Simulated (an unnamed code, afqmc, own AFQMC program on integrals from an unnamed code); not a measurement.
# How long does CCSD(T) take for PdH2O?

PdH2O has 4 atoms, and is taken here with a charge of +1 and with spin multiplicity 2. A run at the CCSD(T)/def2-QZVPP level (205 basis functions) took 32 s in the unnamed code, on one NVIDIA H100 GPU and 1 thread of an AMD EPYC 7R13 (Zen 3).

Neighbour distances: Pd–O 2.36 Å, O–H 0.96 Å. Single points, run with the unnamed code. Settings: unrestricted; core potential.

| Method | Basis | Energy (hartree) | Correlation energy (hartree) | Wall time | Hardware | Notes |
| --- | --- | --- | --- | --- | --- | --- |
| PBE | def2-TZVP (83 functions) | −204.00231 | – | 12 s | 1 thread, AMD EPYC 7R13 (Zen 3) |  |
| r²SCAN | def2-TZVP (83 functions) | −204.07039 | – | 25 s | 1 thread, AMD EPYC 7R13 (Zen 3) |  |
| B3LYP | def2-TZVP (83 functions) | −204.12219 | – | 7.5 s | 1 thread, AMD EPYC 7R13 (Zen 3) |  |
| PBE0 | def2-TZVP (83 functions) | −203.98537 | – | 6.0 s | 1 thread, AMD EPYC 7R13 (Zen 3) |  |
| ωB97M-V | def2-TZVP (83 functions) | −203.97921 | – | 25 s | 1 thread, AMD EPYC 7R13 (Zen 3) |  |
| B2PLYP | def2-TZVP (83 functions) | −203.82535 | – | 9.5 s | 1 thread, AMD EPYC 7R13 (Zen 3) | 5 frozen orbitals |
| CCSD(T) | def2-TZVPP (115 functions) | −203.46515 | −0.56012 | 12 s | 1 × NVIDIA H100 + 1 thread, AMD EPYC 7R13 (Zen 3) | 5 frozen orbitals |
| CCSD(T) | def2-QZVPP (205 functions) | −203.51482 | −0.60445 | 32 s | 1 × NVIDIA H100 + 1 thread, AMD EPYC 7R13 (Zen 3) | 5 frozen orbitals |
| CCSDT(Q) | def2-SVP (55 functions) | −203.17088 | −0.39240 | 11 s | 1 × NVIDIA H100 + 1 thread, AMD EPYC 7R13 (Zen 3) | 5 frozen orbitals |

No ratio to PBE/def2-TZVP is drawn for the higher levels, because of different hardware or settings or searches for a lower state.

The geometry is the same as above. Single point, computed with afqmc (an in-house AFQMC program). Settings: def2-SVP (55 functions); unrestricted; 17 correlated electrons; integrals made beforehand. AFQMC/CISD (phaseless, with the CISD trial state; statistical error 0.14 millihartree) result: energy −203.17067 hartree.

The CCSD(T)/def2-QZVPP run was launched with `dft run in.yaml --threads 1 --pin off --events-out ev --progress --plain --max-ram 16896MiB --backend cuda --devices 0, --max-vram 18GiB`.

Each time is the wall time of a single run on a shared host, where other jobs can slow it. Other jobs may have used the GPU too. The unnamed code was a development build of December 2026, and later builds may differ in speed. Unless noted, its times include a search for a lower state from other starts. Results belong to these settings; their convergence is not shown here.
